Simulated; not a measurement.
# C2H6O2S2W at 8 levels of theory: results, times and hardware

C2H6O2S2W has 13 atoms, and is taken here as neutral and with spin multiplicity 1. A run at the CCSD(T)/def2-SVP level (154 basis functions) finished in 79 s, on 4 threads of an Intel Xeon Platinum 8259CL (Cascade Lake), building on an earlier run. Every run below took under five minutes.

Neighbour distances: W–S 2.16 Å, W–O 1.87 Å, C–O 1.41 Å, C–H 1.11 Å. Single points, computed with an electronic-structure code. Settings: no search from other starts; core potential; started from an earlier run. Each run used 4 threads of an Intel Xeon Platinum 8259CL (Cascade Lake).

| Method | Basis | Energy (hartree) | Correlation energy (hartree) | HOMO–LUMO gap (eV) | Dipole (D) | Wall time | Notes |
| --- | --- | --- | --- | --- | --- | --- | --- |
| PBE-D4 | def2-TZVP (274 functions) | −1093.52014 | – | 2.69 | 2.78 | 7.0 s | also forces |
| r²SCAN-D4 | def2-TZVP (274 functions) | −1093.93106 | – | 2.96 | – | 10 s |  |
| CAM-B3LYP-D4 | def2-TZVP (274 functions) | −1093.92734 | – | 6.57 | – | 11 s |  |
| PBE0-D4 | def2-TZVP (274 functions) | −1093.51367 | – | 4.40 | – | 9.5 s |  |
| r²SCAN0-D4 | def2-TZVP (274 functions) | −1093.80737 | – | 4.58 | – | 14 s |  |
| MP2 | def2-TZVP (274 functions) | −1092.26078 | −1.60789 | – | – | 12 s | 14 frozen orbitals |
| RPA@PBE | def2-TZVP (274 functions) | −1092.95100 | −2.40893 | – | – | 16 s | 14 frozen orbitals |
| CCSD(T) | def2-SVP (154 functions) | −1091.44762 | −1.36385 | – | – | 79 s | 14 frozen orbitals |

No ratio to PBE-D4/def2-TZVP is drawn for the higher levels, since the runs differ in settings.

The CCSD(T)/def2-SVP run was launched with `dft run in.yaml --threads 4 --pin off --events-out ev --progress --plain --max-ram 8704MiB`.

Times are wall-clock times, each measured once on a host shared with other jobs, which makes it rough. The times of the program are those of a development build of December 2026. The results hold for the settings shown, and need not be converged.
